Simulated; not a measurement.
What LDA and CCSD(T) cost for C4H7F

C4H7F (SMILES C=C(C)CF) has 12 atoms, and is taken here as neutral and with spin multiplicity 1. A run at the CCSD(T)/def2-TZVPP level (253 basis functions) finished in 57 s, on 4 threads of an AMD EPYC 9R45 (Zen 5). Every run below took under a minute.

Neighbour distances: C–F 1.38 Å, C–C 1.33 to 1.49 Å, C–H 1.08 to 1.10 Å. Single points, run with an electronic-structure code. Each run used 4 threads of an AMD EPYC 9R45 (Zen 5).

Method     Basis                       Energy (hartree)  Correlation energy (hartree)  HOMO–LUMO gap (eV)  Dipole (D)  Wall time  Notes
LDA        def2-TZVPP (253 functions)  −254.44183        –                             5.45                –           0.65 s
BLYP-D4    def2-TZVPP (253 functions)  −256.48502        –                             5.47                –           1.0 s
B97M-V     def2-TZVPP (253 functions)  −256.52829        –                             5.99                –           3.0 s
r²SCAN-D4  def2-TZVPP (253 functions)  −256.42042        –                             5.95                1.98        1.9 s      also forces
HSE06-D4   def2-TZVPP (253 functions)  −256.26086        –                             6.86                –           1.3 s
PBE0-D4    def2-TZVPP (253 functions)  −256.27505        –                             7.65                –           1.2 s
ωB97X-V    def2-TZVPP (253 functions)  −256.48049        –                             12.21               –           3.0 s
PBE-QIDH   def2-TZVPP (253 functions)  −256.23333        –                             –                   –           2.5 s      5 frozen orbitals
MP2        def2-QZVPP (495 functions)  −256.06290        −0.98570                      –                   –           11 s       5 frozen orbitals
RPA@PBE    def2-TZVPP (253 functions)  −256.50605        −1.49105                      –                   –           2.3 s      5 frozen orbitals
CCSD(T)    def2-TZVPP (253 functions)  −256.06143        −0.99574                      –                   –           57 s       5 frozen orbitals

With matching settings and hardware, PBE-QIDH/def2-TZVPP took about 2.5 times as long as BLYP-D4/def2-TZVPP, RPA@PBE/def2-TZVPP about 2.3 times and CCSD(T)/def2-TZVPP about 57 times. No ratio to BLYP-D4/def2-TZVPP is drawn for r²SCAN-D4/def2-TZVPP or MP2/def2-QZVPP, since the runs differ in settings.

The CCSD(T)/def2-TZVPP run was launched with:
    dft run in.yaml --threads 4 --pin off --events-out ev --progress --plain --max-ram 10444MiB

Each time is the wall time of a single run on a shared host, where other jobs can slow it. The program was a development build of December 2026, and later builds may differ in speed. Unless noted, its times include a search for a lower state from other starts. The results hold for the settings shown, and need not be converged.
